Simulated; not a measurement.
# What PBEsol and HSE06 cost for Ba8Hf7O24

The system is a supercell of composition Ba8Hf7O24 with a charge of −4 per cell. A run at the HSE06 level (39 atoms, 1×1×1 shifted k mesh) needed 10 s, on one NVIDIA GB200 GPU and 8 threads of an Arm Neoverse V2.

Cell: 39 atoms, edges of 8.315 Å, angles of 90°, 14.74 Å³ per atom. Single point with forces, populations and analysis of states, computed with an electronic-structure code. Settings: plane waves to 420 eV with PAW; a 1×1×1 shifted k mesh; no spin polarisation; symmetry off. HSE06 took 10 s on one NVIDIA GB200 GPU and 8 threads of an Arm Neoverse V2. Result: gap 5.34 eV, largest force 0.229 eV/Å.

Starting cell: 39 atoms, edges of 8.315 Å, angles of 90°, 14.74 Å³ per atom. Its atoms' positions may differ from those above. Relaxation of the atoms, run with an electronic-structure code. Further output: populations. Settings: plane waves to 420 eV with PAW; a 1×1×1 shifted k mesh; no spin polarisation; symmetry off. PBEsol took 4.2 s on one NVIDIA GB200 GPU and 8 threads of an Arm Neoverse V2. Result: gap 3.61 eV.

The HSE06 run was launched with `dft run in.yaml --threads 8 --pin off --max-ram 118750MiB --runs-dir r --events-out ev --progress --plain --backend cuda --devices 0, --max-vram 170GiB`.

Times are wall-clock times, each measured once on a shared host, where other jobs can slow it. Other jobs may have used the GPU too. The times of the program are those of a development build of December 2026. Gaps lie between the cell's highest filled and lowest empty level on the k mesh. The 1×1×1 mesh is coarse, and a denser one would cost more. The results hold for the settings shown, and need not be converged.
